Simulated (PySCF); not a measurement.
# How long does CCSD(T) take for TiNH3Cl4?

TiNH3Cl4 has 9 atoms, and is taken here as neutral and with spin multiplicity 1. A run at the CCSD(T)/def2-SVP level (132 basis functions) finished in 5.0 min in PySCF, on 2 threads of an Arm Neoverse V2. Every run below took under ten minutes.

Neighbour distances: Ti–Cl 2.20 to 2.21 Å, Ti–N 2.29 Å, N–H 1.01 Å. Single points, computed with PySCF 2.14.0. Settings: density fitting. Each one ran with 2 threads of an Arm Neoverse V2.

| Method | Basis | Energy (hartree) | Correlation energy (hartree) | HOMO–LUMO gap (eV) | Dipole (D) | Wall time | Notes |
| --- | --- | --- | --- | --- | --- | --- | --- |
| PBE-D4 | def2-TZVPP (305 functions) | −2746.19970 | – | 3.23 | 4.87 | 47 s |  |
| SVWN5 | def2-TZVPP (305 functions) | −2738.83120 | – | 3.16 | 4.90 | 34 s |  |
| r²SCAN-D4 | def2-TZVPP (305 functions) | −2747.05409 | – | 3.56 | 5.03 | 98 s |  |
| B3LYP-D4 | def2-TZVPP (305 functions) | −2747.30867 | – | 4.89 | 5.02 | 55 s |  |
| PBE0-D4 | def2-TZVPP (305 functions) | −2746.34764 | – | 5.39 | 5.09 | 51 s |  |
| ωB97M-V | def2-TZVPP (305 functions) | −2747.02835 | – | 9.68 | 5.10 | 3.0 min |  |
| PBE-QIDH | def2-TZVPP (305 functions) | −2745.88711 | – | – | – | 55 s | 26 frozen orbitals |
| MP2 | def2-TZVPP (305 functions) | −2744.39540 | −1.43904 | – | – | 19 s | 26 frozen orbitals |
| CCSD(T) | def2-SVP (132 functions) | −2743.26511 | −1.13671 | – | – | 5.0 min | 26 frozen orbitals |

With matching settings and hardware, ωB97M-V/def2-TZVPP took about 3.9 times as long as PBE-D4/def2-TZVPP, PBE-QIDH/def2-TZVPP about 1.2 times and MP2/def2-TZVPP about 0.41 times. A ratio under one can come from fewer iterations or a quieter host. No ratio to PBE-D4/def2-TZVPP is drawn for CCSD(T)/def2-SVP, since the runs differ in settings.

The CCSD(T)/def2-SVP run was launched with `python input.py`.

Times are wall-clock times, each measured once on a shared host, where other jobs can slow it. The results hold for the settings shown, and need not be converged.
